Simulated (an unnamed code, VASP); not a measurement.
# Hf2Zr: PBEsol and r²SCAN

The system is a crystal of composition Hf2Zr. A relaxation of cell and atoms at the r²SCAN level (6 atoms, 8×8×8 k mesh) finished in 33 min in VASP, with 1 MPI rank on an AMD EPYC (Zen 5).

Starting cell: 6 atoms, space group Fd-3m, edges of 5.749 Å, angles of 60°, 22.39 Å³ per atom. Relaxation of cell and atoms, run with VASP 6.6.1. Settings: plane waves to 600 eV with PAW (Hf_pv, Zr_sv); an 8×8×8 k mesh; no spin polarisation. r²SCAN took 33 min with 1 MPI rank on an AMD EPYC (Zen 5). Result: relaxed volume 23.33 Å³/atom, no gap.

The time of r²SCAN includes a first step with PBE, which took 2.7 min.

Starting cell: 6 atoms, space group Fd-3m, edges of 5.719 Å, angles of 60°, 22.05 Å³ per atom. Relaxation of cell and atoms, computed with the unnamed code. Settings: plane waves to 420 eV with PAW; an 8×8×8 k mesh; no spin polarisation; PBEsol. Result: relaxed volume 22.17 Å³/atom, no gap.

Each step of the r²SCAN run was launched with `mpirun -np 1 vasp_std > vasp.out`.

Times are wall-clock times, each measured once on a host shared with other jobs, which makes it rough. Results belong to these settings; their convergence is not shown here.
